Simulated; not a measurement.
CH3AlOSi: results and run times by method

CH3AlOSi (SMILES O=[Si]1[CH2][AlH]1) has 7 atoms, and is taken here as neutral and with spin multiplicity 1. A run at the r²SCAN-D4/def2-SVP level (79 basis functions) needed 1.2 s, on 2 threads of an Arm Neoverse V1. Every run below took under ten seconds.

Neighbour distances include: Al–Si 2.40 Å, Si–O 1.52 Å, Si–C 2.13 Å, Al–C 1.98 Å. Single points, run with an electronic-structure code. Each run used 2 threads of an Arm Neoverse V1.

Method     Basis                    Energy (hartree)  Wall time  Notes
r²SCAN-D4  def2-SVP (79 functions)  −646.61695        1.2 s      no search from other starts
HF         STO-3G (31 functions)    −637.41571        0.14 s

No cost ratio is given, since the runs differ in settings.

The r²SCAN-D4/def2-SVP run was launched with:
    dft run input.yaml --threads 2 --pin off --max-ram 4350MiB --events-out events.jsonl --progress --plain --runs-dir runs

Times are wall-clock times, each measured once on a shared host, where other jobs can slow it. The times of the program are those of a development build of December 2026. Unless noted, its times include a search for a lower state from other starts. Results belong to these settings; their convergence is not shown here.
